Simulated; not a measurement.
# CH4AlOS at 6 levels of theory: results, times and hardware

CH4AlOS has 8 atoms, and is taken here with a charge of +1 and with spin multiplicity 1. A run at the CCSD(T)/def2-TZVPP level (202 basis functions) took 73 s, on 2 threads of an Arm Neoverse V1.

Neighbour distances include: Al–O 1.94 Å, Al–C 1.96 Å, C–O 1.25 Å, S–H 1.35 to 1.38 Å. No bond of normal length joins CHAlO and H3S, which come within 3.31 Å. Single points, computed with an electronic-structure code. Settings: def2-TZVPP (202 functions). Hardware for each run: 2 threads of an Arm Neoverse V1.
- PBE-D4: 2.1 s; energy −755.63688 hartree
- r²SCAN-D4: 4.8 s; energy −755.94708 hartree
- B3LYP-D4: 3.0 s; energy −756.11913 hartree
- PBE0-D4: 3.1 s; energy −755.68636 hartree, HOMO–LUMO gap 4.39 eV
- ωB97M-V: 11 s; energy −755.98529 hartree
- CCSD(T) (12 frozen orbitals): 73 s; energy −754.94227 hartree, correlation energy −0.70221 hartree

On like hardware and at like settings, r²SCAN-D4 took about 2.3 times as long as PBE-D4, ωB97M-V about 5.1 times and CCSD(T) about 35 times.

The CCSD(T) run was launched with `dft run in.yaml --threads 2 --pin off --events-out ev --progress --plain --max-ram 4352MiB`.

Each time is the wall time of a single run on a shared host, where other jobs can slow it. The program was a development build of December 2026, and later builds may differ in speed. Unless noted, its times include a search for a lower state from other starts. Results belong to these settings; their convergence is not shown here.
